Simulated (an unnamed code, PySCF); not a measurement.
# C2H9NSi: results and run times by method

C2H9NSi (SMILES NCC[SiH3]) has 13 atoms, and is taken here as neutral and with spin multiplicity 1. A run at the CCSD(T)/def2-TZVPP level (261 basis functions) needed 68 s in the unnamed code, on 4 threads of an Intel Xeon Platinum 8488C (Sapphire Rapids).

Neighbour distances include: Si–C 1.88 Å, C–N 1.46 Å, C–C 1.52 Å, Si–H 1.49 Å. Single points, run with the unnamed code. Hardware for each run: 4 threads of an Intel Xeon Platinum 8488C (Sapphire Rapids).

| Method | Basis | Energy (hartree) | Correlation energy (hartree) | HOMO–LUMO gap (eV) | Dipole (D) | Wall time | Notes |
| --- | --- | --- | --- | --- | --- | --- | --- |
| LDA | def2-TZVPP (261 functions) | −423.52118 | – | 5.25 | – | 1.2 s |  |
| BLYP-D4 | def2-TZVPP (261 functions) | −425.86349 | – | 5.30 | – | 1.6 s |  |
| B97M-V | def2-TZVPP (261 functions) | −425.84256 | – | 5.99 | – | 4.6 s |  |
| r²SCAN-D4 | def2-TZVPP (261 functions) | −425.81492 | – | 6.21 | 1.40 | 3.2 s | also forces |
| HSE06-D4 | def2-TZVPP (261 functions) | −425.62801 | – | 6.86 | – | 2.5 s |  |
| PBE0-D4 | def2-TZVPP (261 functions) | −425.64366 | – | 7.64 | – | 2.1 s |  |
| r²SCAN0-D4 | def2-TZVPP (261 functions) | −425.80028 | – | 8.22 | – | 3.4 s |  |
| PBE-QIDH | def2-TZVPP (261 functions) | −425.53544 | – | – | – | 4.4 s | 8 frozen orbitals |
| MP2 | def2-QZVPP (511 functions) | −425.17608 | −0.74732 | – | – | 17 s | 8 frozen orbitals |
| RPA@PBE | def2-TZVPP (261 functions) | −425.58004 | −1.21275 | – | – | 3.5 s | 8 frozen orbitals |
| CCSD(T) | def2-TZVPP (261 functions) | −425.19385 | −0.78097 | – | – | 68 s | 8 frozen orbitals |

With matching settings and hardware, PBE-QIDH/def2-TZVPP took about 3.7 times as long as LDA/def2-TZVPP, RPA@PBE/def2-TZVPP about 2.9 times and CCSD(T)/def2-TZVPP about 57 times. No ratio to LDA/def2-TZVPP is drawn for r²SCAN-D4/def2-TZVPP or MP2/def2-QZVPP, since the runs differ in settings.

Another geometry was used too. Neighbour distances include: Si–C 1.91 Å, C–N 1.45 Å, C–C 1.52 Å, Si–H 1.46 to 1.47 Å. TDDFT calculations with polarisability, computed with PySCF 2.14.0 (with in-house routines). Settings: def2-SVPD (156 functions); density fitting. Each one ran with 1 thread of an AMD EPYC 9R45 (Zen 5).

| Method | Lowest singlet excitation (eV) | HOMO–LUMO gap (eV) | Notes |
| --- | --- | --- | --- |
| HCTH407 | 5.43 | 5.37 | 1 singlet and 2 triplets; Tamm–Dancoff |
| PBE0 | 6.34 | 7.67 | 6 singlets and 2 triplets |

The CCSD(T)/def2-TZVPP run was launched with `dft run in.yaml --threads 4 --pin off --events-out ev --progress --plain --max-ram 10444MiB`.

Times are wall-clock times, each measured once on a shared host, where other jobs can slow it. The times of the unnamed code are those of a development build of December 2026. Unless noted, its times include a search for a lower state from other starts. The results hold for the settings shown, and need not be converged.
